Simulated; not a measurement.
How long does r²SCAN take for Hf2ZrGe2?

The system is a crystal of composition Hf2ZrGe2. A run at the r²SCAN level (10 atoms, 4×4×8 k mesh) finished in 25 s, on 1 thread of an AMD EPYC 9R45 (Zen 5). Every run below took under five minutes.

Cell: 10 atoms, space group P4/mbm, edges of 7.207, 7.207 and 3.700 Å, angles of 90°, 19.22 Å³ per atom. Single points with forces and stress, run with an electronic-structure code. Settings: a 4×4×8 k mesh; no spin polarisation. Hardware for each run: 1 thread of an AMD EPYC 9R45 (Zen 5).

Method  Basis        Gap (eV)  Pressure (GPa)  Largest force (eV/Å)  Wall time  Notes
PBE     PAW, 420 eV  none      0.0             0.004                 96 s       also bands on a path, DOS, Bader charges, populations and fields on a grid
r²SCAN  PAW, 500 eV  none      −1.6            0.049                 25 s

No cost ratio is given, since the runs differ in settings.

The r²SCAN run was launched with:
    dft run input.yaml --threads 1 --pin off --max-ram 2560MiB --backend cpu --events-out ev --progress --plain --runs-dir out

Times are wall-clock times, each measured once on a shared host, where other jobs can slow it. The program was a development build of December 2026, and later builds may differ in speed. The results hold for the settings shown, and need not be converged.
